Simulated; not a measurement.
# How long does r²SCAN take for Na2S?

The system is a crystal of composition Na2S. A run at the r²SCAN level (6 atoms, 6×6×4 k mesh) finished in 30 s, on 1 thread of an Arm Neoverse V1, building on an earlier run. Every run below took under five minutes.

Cell: 6 atoms, space group P6_3mc, edges of 4.544, 4.544 and 7.723 Å, angles of 90°, 90° and 120°, 23.01 Å³ per atom. Single points, run with an electronic-structure code. Settings: a 6×6×4 k mesh; no spin polarisation. Each one ran with 1 thread of an Arm Neoverse V1.

| Method | Basis | Gap (eV) | Pressure (GPa) | Wall time | Notes |
| --- | --- | --- | --- | --- | --- |
| PBE | PAW, 420 eV | 2.09 | 0.0 | 1.7 min | also forces, stress, bands on a path, DOS, Bader charges, populations and fields on a grid |
| r²SCAN | PAW, 500 eV | 2.70 | – | 30 s | started from an earlier run; also analysis of states |

No ratio is drawn from the two times, since the runs differ in settings.

The r²SCAN run was launched with `dft run input.yaml --threads 1 --pin off --max-ram 2560MiB --backend cpu --events-out ev --progress --plain --runs-dir out`.

Each time is the wall time of a single run on a shared host, where other jobs can slow it. The times of the program are those of a development build of December 2026. Gaps are read on the k mesh, which can miss the band edges. Results belong to these settings; their convergence is not shown here.
